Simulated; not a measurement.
# Timings for C2H6B2F4: r²SCAN, CCSD(T) and more

C2H6B2F4 (SMILES CC[B-]1(F)[F+][BH-](F)[F+]1) has 14 atoms, and is taken here as neutral and with spin multiplicity 1. A run at the CCSD(T)/def2-SVP level (142 basis functions) needed 1.7 min, on 2 threads of an Arm Neoverse V1. Every run below took under five minutes.

Neighbour distances include: B–F 1.32 to 1.58 Å, C–C 1.52 Å, B–C 1.56 Å, C–H 1.10 Å. Single points, computed with an electronic-structure code. Each run used 2 threads of an Arm Neoverse V1.
- MP2 (def2-TZVPP, 332 functions; 8 frozen orbitals): 19 s; energy −528.36869 hartree, correlation energy −1.55849 hartree
- CCSD(T) (def2-SVP, 142 functions; 8 frozen orbitals): 1.7 min; energy −527.44953 hartree, correlation energy −1.27948 hartree

No cost ratio is given, since the runs differ in settings.

Another geometry was used too. Neighbour distances include: B–F 1.32 to 1.58 Å, C–C 1.54 Å, B–C 1.59 Å, C–H 1.09 Å. Single point, computed with an electronic-structure code. Settings: def2-SVP (142 functions); no search from other starts. r²SCAN-D4 took 3.6 s on 2 threads of an Arm Neoverse V1. Result: energy −528.47097 hartree, HOMO–LUMO gap 9.03 eV.

The CCSD(T)/def2-SVP run was launched with `dft run input.yaml --threads 2 --pin off --max-ram 6090MiB --events-out events.jsonl --progress --plain --runs-dir runs`.

Each time is the wall time of a single run on a shared host, where other jobs can slow it. The program was a development build of December 2026, and later builds may differ in speed. Unless noted, its times include a search for a lower state from other starts. Results belong to these settings; their convergence is not shown here.
